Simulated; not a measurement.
Fe4Te3Se: results and run times by method

The system is a crystal of composition Fe4Te3Se. A run at the r²SCAN level (8 atoms, 6×6×6 k mesh) finished in 99 s, on 1 thread of an AMD EPYC 9R45 (Zen 5).

Cell: 8 atoms, space group I4mm, edges of 7.429 Å, angles of 139.5°, 139.5° and 58.6°, 21.38 Å³ per atom. Single points with forces, stress and populations, run with an electronic-structure code. Settings: a 6×6×6 k mesh; spin-polarised.

Method      Basis        Gap (eV)  Pressure (GPa)  Largest force (eV/Å)  Net moment (μB)  Wall time  Hardware
PBE-D3(BJ)  PAW, 420 eV  none      −3.6            0.293                 8.00             81 s       2 threads, Arm Neoverse V1
r²SCAN      PAW, 500 eV  none      1.6             0.335                 10.13            99 s       1 thread, AMD EPYC 9R45 (Zen 5)

No cost ratio is given, since the runs differ in hardware and settings.

The r²SCAN run was launched with:
    dft run input.yaml --threads 1 --pin off --max-ram 2560MiB --backend cpu --events-out ev --progress --plain --runs-dir out

Times are wall-clock times, each measured once on a shared host, where other jobs can slow it. The program was a development build of December 2026, and later builds may differ in speed. Some runs may not have reached the lowest state. Results belong to these settings; their convergence is not shown here.
